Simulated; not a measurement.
How long does CCSD(T) take for CH2NSn?

CH2NSn (SMILES [NH][CH]=[Sn]) has 5 atoms, and is taken here as neutral and with spin multiplicity 2. A run at the CCSD(T)/def2-SVP level (64 basis functions) needed 15 s, on 1 thread of an Intel Xeon Platinum 8259CL (Cascade Lake). Every run below took under a minute.

Neighbour distances: Sn–C 2.22 Å, C–N 1.28 Å, N–H 1.04 Å, C–H 1.11 Å. Single points, run with an electronic-structure code. Settings: unrestricted; core potential. Each one ran with 1 thread of an Intel Xeon Platinum 8259CL (Cascade Lake).

Method   Basis                       Energy (hartree)  Correlation energy (hartree)  Wall time  Notes
MP2      def2-TZVPP (140 functions)  −307.45053        −0.63645                      34 s       6 frozen orbitals
CCSD(T)  def2-SVP (64 functions)     −307.10655        −0.41024                      15 s       6 frozen orbitals

No cost ratio is given, since the runs differ in settings. ⟨S²⟩ of the unrestricted determinant reaches 0.91, against 0.75 for a pure spin state.

Another geometry was used too. Neighbour distances: Sn–C 2.21 Å, C–N 1.28 Å, N–H 1.02 Å, C–H 1.10 Å. Single point, computed with an electronic-structure code. Settings: def2-SVP (64 functions); unrestricted; no search from other starts; core potential. r²SCAN-D4 took 3.9 s on 1 thread of an Intel Xeon Platinum 8259CL (Cascade Lake). Result: energy −308.23570 hartree.

The CCSD(T)/def2-SVP run was launched with:
    dft run input.yaml --threads 1 --pin off --max-ram 2610MiB --events-out events.jsonl --progress --plain --runs-dir runs

Times are wall-clock times, each measured once on a host shared with other jobs, which makes it rough. The times of the program are those of a development build of December 2026. Unless noted, its times include a search for a lower state from other starts. Results belong to these settings; their convergence is not shown here.
